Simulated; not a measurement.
What PBE and HSE06 cost for Sn24O47

The system is a supercell of composition Sn24O47. A run at the HSE06 level (71 atoms, 1×1×1 k mesh) finished in 31 s, on one NVIDIA H100 GPU and 4 threads of an AMD EPYC 7R13 (Zen 3).

Cell: 71 atoms, edges of 9.538, 9.538 and 9.636 Å, angles of 90°, 12.35 Å³ per atom. Single points with forces, populations and analysis of states, run with an electronic-structure code. Settings: no spin polarisation. Hardware for each run: one NVIDIA H100 GPU and 4 threads of an AMD EPYC 7R13 (Zen 3).

Method  Basis        k mesh         Gap (eV)  Largest force (eV/Å)  Wall time  Notes
PBE     PAW, 420 eV  1×1×1 shifted  1.42      0.250                 3.5 s      symmetry off
r²SCAN  PAW, 500 eV  1×1×1 shifted  1.69      0.268                 5.8 s      symmetry off
HSE06   PAW, 420 eV  1×1×1          2.27      0.816                 31 s

No ratio to PBE is drawn for r²SCAN or HSE06, since the runs differ in settings. At one k point in this cell, the results of HSE06 may be off.

The HSE06 run was launched with:
    dft run in.yaml --threads 4 --pin off --max-ram 42750MiB --runs-dir r --events-out ev --progress --plain --backend cuda --devices 0, --max-vram 37GiB

Each time is the wall time of a single run on a host shared with other jobs, which makes it rough. Other jobs may have used the GPU too. The times of the program are those of a development build of December 2026. Gaps lie between the cell's highest filled and lowest empty level on the k mesh. Results belong to these settings; their convergence is not shown here.
